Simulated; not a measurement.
Cd9H24Te9: results and run times by method

Cd9H24Te9 has 42 atoms, and is taken here with a charge of −1 and with spin multiplicity 2. A run at the PBE0-D4/def2-TZVP level (954 basis functions) took 40 s, on one NVIDIA H100 GPU and 4 threads of an AMD EPYC 7R13 (Zen 3).

Neighbour distances: Cd–Te 2.89 to 3.43 Å, Te–H 1.67 Å, Cd–H 1.68 to 1.70 Å. Single points, computed with an electronic-structure code. Settings: def2-TZVP (954 functions); unrestricted; no search from other starts; density fitting; core potential. Each run used one NVIDIA H100 GPU and 4 threads of an AMD EPYC 7R13 (Zen 3).

Method   Energy (hartree)  Wall time  Notes
PBE-D4   −3936.68162       16 s       started from an earlier run
PBE0-D4  −3936.76363       40 s

No ratio is drawn from the two times, since the runs differ in settings.

The PBE0-D4 run was launched with:
    dft run in.yaml --threads 4 --pin off --events-out ev --progress --plain --max-ram 66560MiB --backend cuda --devices 0, --max-vram 37GiB

Each time is the wall time of a single run on a shared host, where other jobs can slow it. Other jobs may have used the GPU too. The times of the program are those of a development build of December 2026. The results hold for the settings shown, and need not be converged.
